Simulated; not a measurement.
# MoN2H4SO at 2 levels of theory: results, times and hardware

MoN2H4SO has 9 atoms, and is taken here as neutral and with spin multiplicity 3, which need not be its ground state. A run at the r²SCAN-D4/def2-SVP level (111 basis functions) needed 7.5 s, on 2 threads of an Arm Neoverse V1. Every run below took under ten seconds.

Neighbour distances include: Mo–S 2.49 Å, Mo–O 1.91 Å, Mo–N 1.92 Å, N–S 1.72 Å. Single points, run with an electronic-structure code. Settings: unrestricted. Hardware for each run: 2 threads of an Arm Neoverse V1.

| Method | Basis | Energy (hartree) | Wall time | Notes |
| --- | --- | --- | --- | --- |
| r²SCAN-D4 | def2-SVP (111 functions) | −653.01155 | 7.5 s | no search from other starts; core potential |
| HF | STO-3G (55 functions) | −4512.69498 | 4.8 s |  |

No ratio is drawn from the two times, since the runs differ in settings. ⟨S²⟩ of the unrestricted determinant reaches 2.19, against 2.00 for a pure spin state.

The r²SCAN-D4/def2-SVP run was launched with `dft run input.yaml --threads 2 --pin off --max-ram 5220MiB --events-out events.jsonl --progress --plain --runs-dir runs`.

Each time is the wall time of a single run on a host shared with other jobs, which makes it rough. The times of the program are those of a development build of December 2026. Unless noted, its times include a search for a lower state from other starts. Results belong to these settings; their convergence is not shown here.
